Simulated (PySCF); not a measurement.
# C4H3F2NO: results and run times by method

C4H3F2NO (SMILES N#CC(=CF)OCF) has 11 atoms, and is taken here as neutral and with spin multiplicity 1. An NMR calculation at the PBE0/pcSseg-1 level (151 basis functions) finished in 36 s in PySCF, on 1 thread of an Intel Xeon at 2.5 GHz. Every run below took under a minute.

Neighbour distances include: C–F 1.33 to 1.37 Å, C–O 1.38 to 1.39 Å, C–N 1.14 Å, C–C 1.34 to 1.42 Å. NMR calculation, run with PySCF 2.14.0 (with in-house routines). Settings: pcSseg-1 (151 functions); density fitting. PBE0 took 36 s on 1 thread of an Intel Xeon at 2.5 GHz. Result: mean C shielding 56.6 ppm, mean H shielding 25.40 ppm, HOMO–LUMO gap 6.55 eV.

Another geometry was used too. Neighbour distances include: C–F 1.33 to 1.37 Å, C–O 1.38 Å, C–N 1.15 Å, C–C 1.34 to 1.42 Å. TDDFT calculation with polarisability, computed with PySCF 2.14.0 (with in-house routines). Settings: def2-SVP (127 functions); density fitting. BP86 (1 singlet and 5 triplets) took 16 s on 1 thread of an Arm Neoverse V2. Result: lowest singlet excitation 5.17 eV, HOMO–LUMO gap 4.03 eV.

Each time is the wall time of a single run on a host shared with other jobs, which makes it rough. Results belong to these settings; their convergence is not shown here.
